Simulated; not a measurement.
Timings for TeS2: PBE and r²SCAN

The system is a periodic cell of composition TeS2. A run at the r²SCAN level (6 atoms, 8×4×4 k mesh) finished in 2.4 min, on 1 thread of an AMD EPYC 9R45 (Zen 5). Every run below took under five minutes.

Cell: 6 atoms, edges of 4.089, 6.698 and 6.924 Å, angles of 93.8°, 107.3° and 89.9°, 30.11 Å³ per atom. Single points with forces, stress, bands on a path, DOS, Bader charges and populations, run with an electronic-structure code. Settings: an 8×4×4 k mesh; no spin polarisation. Each one ran with 1 thread of an AMD EPYC 9R45 (Zen 5).

Method  Basis        Gap (eV)  Pressure (GPa)  Largest force (eV/Å)  Wall time  Notes
PBE     PAW, 420 eV  1.04      0.0             0.002                 99 s
r²SCAN  PAW, 500 eV  1.19      −1.2            0.345                 2.4 min    also fields on a grid

No cost ratio is given, since the runs differ in settings.

The r²SCAN run was launched with:
    dft run input.yaml --threads 1 --pin off --max-ram 2560MiB --backend cpu --events-out ev --progress --plain --runs-dir out

Each time is the wall time of a single run on a shared host, where other jobs can slow it. The times of the program are those of a development build of December 2026. Gaps are read on the k mesh, which can miss the band edges. Results belong to these settings; their convergence is not shown here.
